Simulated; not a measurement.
# The cost of calculations on Mg32AsSe31

The system is a supercell of composition Mg32AsSe31. A run at the HSE06 level (64 atoms, 1×1×1 shifted k mesh) needed 92 s, on one NVIDIA GB300 GPU and 8 threads of an Arm Neoverse V2. Every run below took under five minutes.

Cell: 64 atoms, edges of 10.899 Å, angles of 90°, 20.23 Å³ per atom. Single point with forces, populations and analysis of states, run with an electronic-structure code. Settings: plane waves to 420 eV with PAW; a 1×1×1 shifted k mesh; spin-polarised; symmetry off. HSE06 took 92 s on one NVIDIA GB300 GPU and 8 threads of an Arm Neoverse V2. Result: largest force 0.146 eV/Å.

At one k point in this cell, the results of HSE06 may be off.

Starting cell: 64 atoms, edges of 10.899 Å, angles of 90°, 20.23 Å³ per atom. Its atoms' positions may differ from those above. Relaxation of the atoms, computed with an electronic-structure code. Further output: populations. Settings: plane waves to 420 eV with PAW; a 1×1×1 shifted k mesh; spin-polarised; symmetry off. PBEsol took 11 s on one NVIDIA GB300 GPU and 8 threads of an Arm Neoverse V2. Result: gap 0.15 eV, net moment 1.00 μB.

The HSE06 run was launched with `dft run in.yaml --threads 8 --pin off --max-ram 118750MiB --runs-dir r --events-out ev --progress --plain --backend cuda --devices 0,`.

Times are wall-clock times, each measured once on a shared host, where other jobs can slow it. Other jobs may have used the GPU too. The times of the program are those of a development build of December 2026. With spin, its times can include a search for a lower state. Gaps lie between the cell's highest filled and lowest empty level on the k mesh. The results hold for the settings shown, and need not be converged.
